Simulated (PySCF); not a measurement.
# How long does B3LYP take for Nd2N2?

Nd2N2 has 4 atoms, and is taken here as neutral and with spin multiplicity 1. A run at the B3LYP level (94 basis functions) finished in 15 s in PySCF, on 2 threads of an AMD EPYC (Zen 3), building on an earlier run.

Neighbour distances: Nd–Nd 3.13 Å, Nd–N 2.10 Å. Single points with forces, run with PySCF 2.14.0. Settings: Nd lcecp-1-SVP with ECP49, N def2-SVP (94 functions); density fitting; 3 f electrons in the core, outside the multiplicity; started from an earlier run. Hardware for each run: 2 threads of an AMD EPYC (Zen 3).
- BLYP: 18 s; energy −177.21747 hartree, HOMO–LUMO gap 1.31 eV
- BP86: 17 s; energy −177.43301 hartree, HOMO–LUMO gap 1.60 eV
- TPSS: 21 s; energy −177.32718 hartree, HOMO–LUMO gap 1.54 eV
- B3LYP: 15 s; energy −177.29818 hartree, HOMO–LUMO gap 2.56 eV

No ratio to BLYP is drawn for TPSS or B3LYP, because of a start from an earlier run.

The B3LYP run was launched with `OMP_NUM_THREADS=2 python run.py`.

Times are wall-clock times, each measured once on a host shared with other jobs, which makes it rough. The results hold for the settings shown, and need not be converged.
